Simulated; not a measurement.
# CH7As: results and run times by method

CH7As (SMILES C.[AsH3]) has 9 atoms, and is taken here as neutral and with spin multiplicity 1. A run at the CCSD(T)/def2-TZVPPD level (210 basis functions) took 14 s, on 4 threads of an AMD EPYC 9R45 (Zen 5). Every run below took under a minute.

Neighbour distances: As–H 1.52 Å, C–H 1.09 Å. No bond of normal length joins CH4 and AsH3, which come within 3.09 Å. Single points, run with an electronic-structure code. Each run used 4 threads of an AMD EPYC 9R45 (Zen 5).

| Method | Basis | Energy (hartree) | Correlation energy (hartree) | HOMO–LUMO gap (eV) | Wall time | Notes |
| --- | --- | --- | --- | --- | --- | --- |
| PBE-D4 | def2-TZVPPD (210 functions) | −2277.78605 | – | – | 0.45 s |  |
| revPBE-D4 | def2-TZVPPD (210 functions) | −2278.01534 | – | – | 0.45 s |  |
| B97M-V | def2-TZVPPD (210 functions) | −2277.78256 | – | – | 1.6 s |  |
| r²SCAN-D4 | def2-TZVPPD (210 functions) | −2278.15304 | – | – | 0.75 s |  |
| HF | STO-3G (30 functions) | −2250.73433 | – | – | 0.05 s |  |
| B3LYP-D4 | def2-TZVPPD (210 functions) | −2278.25570 | – | – | 0.70 s |  |
| HSE06-D4 | def2-TZVPPD (210 functions) | −2277.86269 | – | – | 0.70 s |  |
| PBE0-D4 | def2-TZVPPD (210 functions) | −2277.86478 | – | 7.85 | 0.60 s |  |
| B2PLYP | def2-TZVPPD (210 functions) | −2277.77289 | – | – | 1.1 s | 10 frozen orbitals |
| MP2 | def2-QZVPPD (389 functions) | −2276.97569 | −0.78289 | – | 3.8 s | 10 frozen orbitals |
| CCSD(T) | def2-TZVPPD (210 functions) | −2276.68931 | −0.54392 | – | 14 s | 10 frozen orbitals |

On like hardware and at like settings, B2PLYP/def2-TZVPPD took about 0.69 times as long as B97M-V/def2-TZVPPD, and CCSD(T)/def2-TZVPPD about 8.8 times. A ratio under one can come from fewer iterations or a quieter host. No ratio to B97M-V/def2-TZVPPD is drawn for the other higher levels, because of different settings or a very short run.

The CCSD(T)/def2-TZVPPD run was launched with `dft run in.yaml --threads 4 --pin off --events-out ev --progress --plain --max-ram 9574MiB`.

Times are wall-clock times, each measured once on a host shared with other jobs, which makes it rough. The program was a development build of December 2026, and later builds may differ in speed. Unless noted, its times include a search for a lower state from other starts. Results belong to these settings; their convergence is not shown here.
